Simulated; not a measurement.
How long does CCSD(T) take for Ta2O6?

Ta2O6 has 8 atoms, and is taken here as neutral and with spin multiplicity 1. A run at the CCSD(T)/def2-SVP level (148 basis functions) took 1.7 min, on 4 threads of an Arm Neoverse V2, building on an earlier run. Every run below took under five minutes.

Neighbour distances: Ta–Ta 2.71 Å, Ta–O 1.74 to 2.33 Å, O–O 1.48 Å. Single points, computed with an electronic-structure code. Settings: no search from other starts; core potential; started from an earlier run. Hardware for each run: 4 threads of an Arm Neoverse V2.

Method     Basis                      Energy (hartree)  Correlation energy (hartree)  HOMO–LUMO gap (eV)  Dipole (D)  Wall time  Notes
PBE-D4     def2-TZVP (266 functions)  −565.32831        –                             1.52                5.09        4.5 s      also forces
B97M-V     def2-TZVP (266 functions)  −565.53786        –                             1.72                –           15 s
r²SCAN-D4  def2-TZVP (266 functions)  −565.53162        –                             1.84                –           7.5 s
PBE0-D4    def2-TZVP (266 functions)  −565.15862        –                             3.05                –           7.0 s
ωB97M-V    def2-TZVP (266 functions)  −565.35932        –                             6.39                –           17 s
B2PLYP     def2-TZVP (266 functions)  −565.14872        –                             –                   –           11 s       6 frozen orbitals
MP2        def2-TZVP (266 functions)  −564.30528        −2.18513                      –                   –           6.5 s      6 frozen orbitals
CCSD(T)    def2-SVP (148 functions)   −563.28637        −1.78207                      –                   –           1.7 min    6 frozen orbitals

No ratio to PBE-D4/def2-TZVP is drawn for the higher levels, since the runs differ in settings.

The CCSD(T)/def2-SVP run was launched with:
    dft run in.yaml --threads 4 --pin off --events-out ev --progress --plain --max-ram 4787MiB

Times are wall-clock times, each measured once on a host shared with other jobs, which makes it rough. The times of the program are those of a development build of December 2026. Results belong to these settings; their convergence is not shown here.
